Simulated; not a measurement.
# What PBE and HSE06 cost for CaAl35N36

The system is a supercell of composition CaAl35N36 with a charge of +1 per cell. A run at the HSE06 level (72 atoms, 1×1×1 shifted k mesh) took 2.3 min, on 8 threads of an Intel Xeon 6975P-C (Granite Rapids), building on an earlier run. Every run below took under five minutes.

Cell: 72 atoms, edges of 9.389, 9.389 and 10.035 Å, angles of 90°, 90° and 120°, 10.64 Å³ per atom. Single points with forces, run with an electronic-structure code. Settings: a 1×1×1 shifted k mesh; spin-polarised; total moment held. Each run used 8 threads of an Intel Xeon 6975P-C (Granite Rapids).
- PBE (plane waves to 420 eV with PAW (an earlier set); started from an earlier run): 4.4 s; gap 0.22 eV, largest force 0.023 eV/Å, net moment 2.00 μB
- r²SCAN (plane waves to 500 eV with PAW (an earlier set)): 23 s; gap 0.25 eV, largest force 0.138 eV/Å, net moment 2.00 μB
- HSE06 (plane waves to 420 eV with PAW (an earlier set); started from an earlier run; also populations, field gradients and analysis of states): 2.3 min; gap 0.65 eV, largest force 0.453 eV/Å, net moment 2.00 μB

No ratio to PBE is drawn for r²SCAN or HSE06, since the runs differ in settings. From PBE to HSE06 the gap goes from 0.22 to 0.65 eV. At one k point in this cell, the results of HSE06 may be off.

The HSE06 run was launched with `dft run input.yaml --threads 8 --pin off --max-ram 19783MiB --backend cpu --events-out ev --progress --plain --runs-dir out`.

Each time is the wall time of a single run on a shared host, where other jobs can slow it. The program was a development build of December 2026, and later builds may differ in speed. With spin, its times can include a search for a lower state. Gaps lie between the cell's highest filled and lowest empty level on the k mesh. The 1×1×1 mesh is coarse, and a denser one would cost more. Results belong to these settings; their convergence is not shown here.
